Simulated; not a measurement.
C20H28B: results and run times by method

C20H28B has 49 atoms, and is taken here as neutral and with spin multiplicity 2. A run at the RPA@PBE/def2-SVP level (434 basis functions) needed 14 s, on one NVIDIA H100 GPU and 2 threads of an AMD EPYC 7R13 (Zen 3), building on an earlier run. Every run below took under a minute.

Neighbour distances: C–C 1.49 to 1.60 Å, B–C 1.56 Å, C–H 1.10 to 1.13 Å, B–H 1.22 Å. Single points, run with an electronic-structure code. Settings: unrestricted; no search from other starts. Each one ran with one NVIDIA H100 GPU and 2 threads of an AMD EPYC 7R13 (Zen 3).

Method      Basis                      Energy (hartree)  Correlation energy (hartree)  Dipole (D)  Wall time  Notes
BLYP-D4     def2-TZVP (819 functions)  −803.72276        –                             –           16 s       density fitting; started from an earlier run
PBE-D4      def2-TZVP (819 functions)  −803.02270        –                             –           17 s       density fitting; started from an earlier run
r²SCAN-D4   def2-TZVP (819 functions)  −803.60612        –                             –           17 s       density fitting; started from an earlier run
HF          def2-TZVP (819 functions)  −798.55186        –                             –           16 s       density fitting
PBE0-D4     def2-TZVP (819 functions)  −803.15997        –                             1.08        20 s       density fitting; started from an earlier run; also forces
r²SCANh-D4  def2-TZVP (819 functions)  −803.58401        –                             –           18 s       density fitting; started from an earlier run
B2PLYP      def2-TZVP (819 functions)  −803.27538        –                             –           45 s       21 frozen orbitals; density fitting; started from an earlier run; also forces
MP2         def2-SVP (434 functions)   −800.58480        −2.85299                      –           12 s       21 frozen orbitals; started from an earlier run
RPA@PBE     def2-SVP (434 functions)   −802.17850        −4.60365                      –           14 s       21 frozen orbitals; started from an earlier run

No ratio to PBE-D4/def2-TZVP is drawn for the higher levels, because of different settings or a start from an earlier run.

The RPA@PBE/def2-SVP run was launched with:
    dft run in.yaml --threads 2 --pin off --events-out ev --progress --plain --max-ram 32768MiB --backend cuda --devices 0, --max-vram 18GiB

Each time is the wall time of a single run on a host shared with other jobs, which makes it rough. Other jobs may have used the GPU too. The program was a development build of December 2026, and later builds may differ in speed. The results hold for the settings shown, and need not be converged.
